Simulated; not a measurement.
# Timings for CH8GeOSi2: r²SCAN, CCSD(T) and more

CH8GeOSi2 (SMILES O=C[SiH]([SiH3])[GeH3]) has 13 atoms, and is taken here as neutral and with spin multiplicity 1. A run at the CCSD(T)/def2-SVP level (136 basis functions) finished in 11 s, on 2 threads of an Intel Xeon 6975P-C (Granite Rapids). Every run below took under a minute.

Neighbour distances include: Ge–Si 2.38 Å, Si–Si 2.35 Å, Si–C 1.94 Å, C–O 1.21 Å. Single points, computed with an electronic-structure code. Each run used 2 threads of an Intel Xeon 6975P-C (Granite Rapids).
- MP2 (def2-TZVPP, 306 functions; 21 frozen orbitals): 8.4 s; energy −2771.55849 hartree, correlation energy −0.89979 hartree
- CCSD(T) (def2-SVP, 136 functions; 21 frozen orbitals): 11 s; energy −2770.88471 hartree, correlation energy −0.83185 hartree

No cost ratio is given, since the runs differ in settings.

Another geometry was used too. Neighbour distances include: Ge–Si 2.35 Å, Si–Si 2.33 Å, Si–C 1.91 Å, C–O 1.21 Å. Single point, computed with an electronic-structure code. Settings: def2-SVP (136 functions); no search from other starts. r²SCAN-D4 took 1.7 s on 2 threads of an Intel Xeon 6975P-C (Granite Rapids). Result: energy −2773.43927 hartree, HOMO–LUMO gap 3.35 eV.

The CCSD(T)/def2-SVP run was launched with `dft run input.yaml --threads 2 --pin off --max-ram 5220MiB --events-out events.jsonl --progress --plain --runs-dir runs`.

Each time is the wall time of a single run on a shared host, where other jobs can slow it. The times of the program are those of a development build of December 2026. Unless noted, its times include a search for a lower state from other starts. The results hold for the settings shown, and need not be converged.
